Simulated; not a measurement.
# The cost of calculations on IrF3

IrF3 (SMILES [F][Ir]([F])[F]) has 4 atoms, and is taken here as neutral and with spin multiplicity 3, which need not be its ground state. A geometry optimisation at the B3LYP-D4/def2-TZVPP level (149 basis functions) finished in 40 s, on 4 threads of an Intel Xeon at 2.5 GHz (Skylake/Cascade Lake). Every run below took under five minutes.

Neighbour distances at the start: Ir–F 1.86 to 1.87 Å. Geometry optimisations, computed with an electronic-structure code. Settings: unrestricted; core potential.
- LDA (def2-SVP, 74 functions): 13 s on 2 threads of an Intel Xeon Platinum 8259CL (Cascade Lake); energy −401.56391 hartree, dipole 1.74 D
- r²SCAN-D4 (def2-TZVPP, 149 functions): 65 s on 4 threads of an Intel Xeon at 2.5 GHz (Skylake/Cascade Lake); energy −403.93647 hartree, dipole 1.93 D
- HF (def2-SVP, 74 functions): 47 s on 2 threads of an Intel Xeon Platinum 8259CL (Cascade Lake); energy −401.49409 hartree, dipole 3.02 D
- B3LYP-D4 (def2-TZVPP, 149 functions): 40 s on 4 threads of an Intel Xeon at 2.5 GHz (Skylake/Cascade Lake); energy −404.03781 hartree, dipole 2.08 D
- PBE0-D4 (def2-TZVPP, 149 functions): 29 s on 4 threads of an Arm Neoverse V1; energy −403.70132 hartree, dipole 2.12 D

No ratio to LDA/def2-SVP is drawn for r²SCAN-D4/def2-TZVPP, B3LYP-D4/def2-TZVPP or PBE0-D4/def2-TZVPP, since the runs differ in hardware and settings.

The B3LYP-D4/def2-TZVPP run was launched with `dft run input.yaml --threads 4 --pin off --max-ram 10240MiB --backend cpu --events-out ev --progress --plain --runs-dir out`.

Each time is the wall time of a single run on a host shared with other jobs, which makes it rough. The program was a development build of December 2026, and later builds may differ in speed. Unless noted, its times include a search for a lower state from other starts. The results hold for the settings shown, and need not be converged.
